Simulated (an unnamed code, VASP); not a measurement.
GaAl3N4: results and run times by method

The system is a crystal of composition GaAl3N4. A run at the HSE06 level (8 atoms, 6×6×2 k mesh) finished in 56 s in the unnamed code, on 4 threads of an Arm Neoverse V1.

Cell: 8 atoms, space group P-4m2, edges of 3.115, 3.115 and 8.789 Å, angles of 90°, 10.66 Å³ per atom. Single points with forces, stress and bands on a path, computed with the unnamed code. Settings: no spin polarisation. Each run used 4 threads of an Arm Neoverse V1.

Method  Basis        k mesh  Gap (eV)  Pressure (GPa)  Largest force (eV/Å)  Wall time  Notes
PBE     PAW, 420 eV  8×8×4   3.26      5.0             0.087                 5.5 s
r²SCAN  PAW, 500 eV  8×8×4   3.82      0.0             0.001                 7.8 s
HSE06   PAW, 420 eV  6×6×2   4.45      −0.5            0.031                 56 s
PBE0    PAW, 420 eV  6×6×2   5.18      −0.6            0.030                 55 s       also fields on a grid

No ratio to PBE is drawn for r²SCAN, HSE06 or PBE0, since the runs differ in settings.

The cell is the same as above. Single points with forces and stress, run with VASP 6.6.1. Settings: plane waves to 520 eV with PAW (Al, Ga_d, N); no spin polarisation.

Method  k mesh  Gap (eV)  Pressure (GPa)  Largest force (eV/Å)  Hardware                                         Notes
PBE     8×8×4   3.26      4.8             0.106                 1 MPI rank, AMD EPYC (Zen 5)                     also fields on a grid
r²SCAN  6×6×4   3.82      0.0             0.094                 1 MPI rank, Intel Xeon 6975P-C (Granite Rapids)
HSE06   6×6×2   4.46      −0.6            0.032                 1 MPI rank, Intel Xeon

Starting cell: 8 atoms, space group P-4m2, edges of 3.142, 3.142 and 8.861 Å, angles of 90°, 10.93 Å³ per atom. Relaxation of cell and atoms, computed with the unnamed code. Settings: plane waves to 500 eV with PAW; an 8×8×4 k mesh; no spin polarisation. r²SCAN took 24 s on 4 threads of an Arm Neoverse V1. Result: relaxed volume 10.66 Å³/atom, gap 3.82 eV.

The HSE06 (unnamed code) run was launched with:
    dft run input.yaml --threads 4 --pin off --max-ram 6451MiB --backend cpu --events-out ev --progress --plain --runs-dir out

Each time is the wall time of a single run on a shared host, where other jobs can slow it. The times of the unnamed code are those of a development build of December 2026. Gaps are read on the k mesh, which can miss the band edges. The results hold for the settings shown, and need not be converged.
